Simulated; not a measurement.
# How long does r²SCAN take for CH6SnZn?

CH6SnZn (SMILES [CH3][ZnH-][SnH2+]) has 9 atoms, and is taken here as neutral and with spin multiplicity 1. A run at the r²SCAN-D4/def2-SVP level (101 basis functions) finished in 2.8 s, on 2 threads of an Intel Xeon Platinum 8259CL (Cascade Lake). Every run below took under a minute.

Neighbour distances include: Zn–Sn 3.07 Å, Zn–C 1.99 Å, Sn–H 1.84 to 1.85 Å, Zn–H 1.63 Å. Single points, run with an electronic-structure code. Each one ran with 2 threads of an Intel Xeon Platinum 8259CL (Cascade Lake).

| Method | Basis | Energy (hartree) | HOMO–LUMO gap (eV) | Wall time | Notes |
| --- | --- | --- | --- | --- | --- |
| r²SCAN-D4 | def2-SVP (101 functions) | −2035.11584 | 3.54 | 2.8 s | no search from other starts; core potential |
| HF | STO-3G (56 functions) | −7761.25690 | – | 17 s |  |

No ratio is drawn from the two times, since the runs differ in settings.

The r²SCAN-D4/def2-SVP run was launched with `dft run input.yaml --threads 2 --pin off --max-ram 4350MiB --events-out events.jsonl --progress --plain --runs-dir runs`.

Each time is the wall time of a single run on a host shared with other jobs, which makes it rough. The program was a development build of December 2026, and later builds may differ in speed. Unless noted, its times include a search for a lower state from other starts. Results belong to these settings; their convergence is not shown here.
